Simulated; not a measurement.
# C4H8F2OS: results and run times by method

C4H8F2OS (SMILES FC(F)OCCCS) has 16 atoms, and is taken here as neutral and with spin multiplicity 1. A run at the CCSD(T)/def2-SVP level (156 basis functions) took 58 s, on 4 threads of an Arm Neoverse V1. Every run below took under a minute.

Neighbour distances include: C–S 1.84 Å, C–F 1.34 to 1.36 Å, C–O 1.36 to 1.43 Å, C–C 1.52 to 1.53 Å. Single points, computed with an electronic-structure code. Each run used 4 threads of an Arm Neoverse V1.

| Method | Basis | Energy (hartree) | Correlation energy (hartree) | Wall time | Notes |
| --- | --- | --- | --- | --- | --- |
| MP2 | def2-TZVPP (371 functions) | −829.18415 | −1.58805 | 11 s | 12 frozen orbitals |
| CCSD(T) | def2-SVP (156 functions) | −828.28474 | −1.34027 | 58 s | 12 frozen orbitals |

No cost ratio is given, since the runs differ in settings.

Another geometry was used too. Neighbour distances include: C–S 1.83 Å, C–F 1.34 to 1.36 Å, C–O 1.34 to 1.43 Å, C–C 1.52 Å. Single point, run with an electronic-structure code. Settings: def2-SVP (156 functions); no search from other starts. r²SCAN-D4 took 2.1 s on 4 threads of an Arm Neoverse V1. Result: energy −829.64685 hartree.

The CCSD(T)/def2-SVP run was launched with `dft run input.yaml --threads 4 --pin off --max-ram 7830MiB --events-out events.jsonl --progress --plain --runs-dir runs`.

Times are wall-clock times, each measured once on a host shared with other jobs, which makes it rough. The program was a development build of December 2026, and later builds may differ in speed. Unless noted, its times include a search for a lower state from other starts. Results belong to these settings; their convergence is not shown here.
